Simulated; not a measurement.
# How long does PBE0 take for B7N7H20?

B7N7H20 has 34 atoms, and is taken here as neutral and with spin multiplicity 1. A run at the PBE0-D4/def2-TZVP level (554 basis functions) needed 49 s, on one NVIDIA H100 GPU and 2 threads of an AMD EPYC 7R13 (Zen 3), building on an earlier run. Every run below took under a minute.

Neighbour distances: B–N 1.55 to 1.65 Å, N–H 1.03 Å, B–H 1.22 to 1.23 Å. Single points, computed with an electronic-structure code. Settings: no search from other starts; density fitting. Each run used one NVIDIA H100 GPU and 2 threads of an AMD EPYC 7R13 (Zen 3).

| Method | Basis | Energy (hartree) | HOMO–LUMO gap (eV) | Dipole (D) | Wall time | Notes |
| --- | --- | --- | --- | --- | --- | --- |
| PBE-D4 | def2-TZVP (554 functions) | −569.17211 | 3.38 | 12.92 | 32 s | started from an earlier run; also forces |
| r²SCAN-D4 | def2-TZVP (554 functions) | −569.59783 | 4.30 | – | 41 s | started from an earlier run |
| HF | aug-cc-pVDZ (502 functions) | −566.05841 | – | – | 8.5 s |  |
| PBE0-D4 | def2-TZVP (554 functions) | −569.26225 | 5.49 | – | 49 s | started from an earlier run |

No ratio to PBE-D4/def2-TZVP is drawn for r²SCAN-D4/def2-TZVP or PBE0-D4/def2-TZVP, since the runs differ in settings.

The PBE0-D4/def2-TZVP run was launched with `dft run in.yaml --threads 2 --pin off --events-out ev --progress --plain --max-ram 32768MiB --backend cuda --devices 0, --max-vram 18GiB`.

Times are wall-clock times, each measured once on a host shared with other jobs, which makes it rough. Other jobs may have used the GPU too. The program was a development build of December 2026, and later builds may differ in speed. The results hold for the settings shown, and need not be converged.
